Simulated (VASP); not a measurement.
# What PBE and r²SCAN cost for Mg13O12

The system is a slab of composition Mg13O12. A run at the r²SCAN level (25 atoms, 2×2×1 k mesh) needed 28 min in VASP, with 1 MPI rank on an Intel Xeon Platinum 8259CL (Cascade Lake).

Cell: 25 atoms, edges of 5.729, 5.729 and 17.847 Å, angles of 90°, 90° and 60°. Single point with forces, stress and fields on a grid, run with VASP 6.6.1. Settings: plane waves to 520 eV with PAW (Mg, O); a 2×2×1 k mesh; no spin polarisation. r²SCAN took 28 min with 1 MPI rank on an Intel Xeon Platinum 8259CL (Cascade Lake). Result: no gap, largest force 0.493 eV/Å.

The time of r²SCAN includes a first step with PBE, which took 7.4 min.

Another structure of this composition: 25 atoms, edges of 5.446, 5.446 and 17.558 Å, angles of 90°, 90° and 60°. Single point with forces, stress and fields on a grid, run with VASP 6.6.1. Settings: plane waves to 520 eV with PAW (Mg, O); a 2×2×1 k mesh; no spin polarisation. PBE took 4.1 min with 1 MPI rank on an Intel Xeon 6975P-C (Granite Rapids). Result: no gap, largest force 4.117 eV/Å.

The forces show that the atoms are well away from equilibrium.

Each step of the r²SCAN run was launched with `mpirun -np 1 vasp_std > vasp.out`.

Each time is the wall time of a single run on a host shared with other jobs, which makes it rough. The 2×2×1 mesh is coarse, and a denser one would cost more. The results hold for the settings shown, and need not be converged.
